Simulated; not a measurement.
# Ge2Si2H: results and run times by method

Ge2Si2H has 5 atoms, and is taken here as neutral and with spin multiplicity 2. A run at the r²SCAN-D4/def2-SVP level (105 basis functions) needed 2.7 s, on 2 threads of an Intel Xeon 6975P-C (Granite Rapids). Every run below took under ten seconds.

Neighbour distances: Ge–Si 2.39 to 2.47 Å, Si–Si 2.54 Å. No bond of normal length joins Ge2Si2 and H, which come within 1.96 Å. Single points, run with an electronic-structure code. Settings: unrestricted. Each one ran with 2 threads of an Intel Xeon 6975P-C (Granite Rapids).

| Method | Basis | Energy (hartree) | Wall time | Notes |
| --- | --- | --- | --- | --- |
| r²SCAN-D4 | def2-SVP (105 functions) | −4732.75416 | 2.7 s | no search from other starts |
| HF | STO-3G (55 functions) | −4675.07421 | 2.4 s |  |

No ratio is drawn from the two times, since the runs differ in settings.

The r²SCAN-D4/def2-SVP run was launched with `dft run input.yaml --threads 2 --pin off --max-ram 4350MiB --events-out events.jsonl --progress --plain --runs-dir runs`.

Each time is the wall time of a single run on a shared host, where other jobs can slow it. The program was a development build of December 2026, and later builds may differ in speed. Unless noted, its times include a search for a lower state from other starts. Results belong to these settings; their convergence is not shown here.
